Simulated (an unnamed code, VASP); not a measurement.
How long does r²SCAN take for AuBF4?

The system is a crystal of composition AuBF4. A relaxation of cell and atoms at the r²SCAN+rVV10 level (6 atoms, 8×8×4 k mesh) needed 18 min in VASP, with 1 MPI rank on an Intel Xeon.

Starting cell: 6 atoms, space group P4/mmm, edges of 3.118, 3.118 and 6.150 Å, angles of 90°, 9.96 Å³ per atom. Relaxation of cell and atoms, computed with VASP 6.6.1. Settings: plane waves to 660 eV with PAW (Au, B, F); an 8×8×4 k mesh; no spin polarisation. r²SCAN+rVV10 took 18 min with 1 MPI rank on an Intel Xeon. Result: relaxed volume 9.89 Å³/atom, gap 0.07 eV.

The time of r²SCAN+rVV10 includes a first relaxation with PBE, which took 3.5 min.

Starting cell: 6 atoms, space group P1, edges of 3.192, 3.058 and 6.216 Å, angles of 90.8°, 91.4° and 90.3°, 10.11 Å³ per atom. Relaxation of cell and atoms, computed with the unnamed code. Further output: fields on a grid. Settings: plane waves to 420 eV with PAW; a 6×6×4 k mesh; no spin polarisation; PBEsol. Result: relaxed volume 16.40 Å³/atom, gap 2.46 eV.

Each step of the r²SCAN+rVV10 run was launched with:
    mpirun -np 1 vasp_std > vasp.out

Each time is the wall time of a single run on a host shared with other jobs, which makes it rough. The unnamed code was a development build of December 2026. Gaps are read on the k mesh, which can miss the band edges. Results belong to these settings; their convergence is not shown here.
